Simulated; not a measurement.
# The cost of calculations on Zr3O6

Zr3O6 has 9 atoms, and is taken here with a charge of −1 and with spin multiplicity 2. A run at the PBE0-D4/def2-TZVPD level (360 basis functions) finished in 47 s, on 4 threads of an Intel Xeon Platinum 8259CL (Cascade Lake), building on an earlier run.

Neighbour distances: Zr–Zr 3.24 to 3.37 Å, Zr–O 1.78 to 2.00 Å, O–O 1.50 Å. Single points, run with an electronic-structure code. Settings: def2-TZVPD (360 functions); unrestricted; no search from other starts; core potential; started from an earlier run. Each run used 4 threads of an Intel Xeon Platinum 8259CL (Cascade Lake).

| Method | Energy (hartree) | Wall time | Notes |
| --- | --- | --- | --- |
| PBE-D4 | −592.72502 | 18 s | also forces |
| r²SCAN-D4 | −592.96299 | 64 s |  |
| PBE0-D4 | −592.57391 | 47 s |  |

No ratio to PBE-D4 is drawn for r²SCAN-D4 or PBE0-D4, since the runs differ in settings.

The PBE0-D4 run was launched with `dft run in.yaml --threads 4 --pin off --events-out ev --progress --plain --max-ram 6963MiB`.

Each time is the wall time of a single run on a shared host, where other jobs can slow it. The times of the program are those of a development build of December 2026. The results hold for the settings shown, and need not be converged.
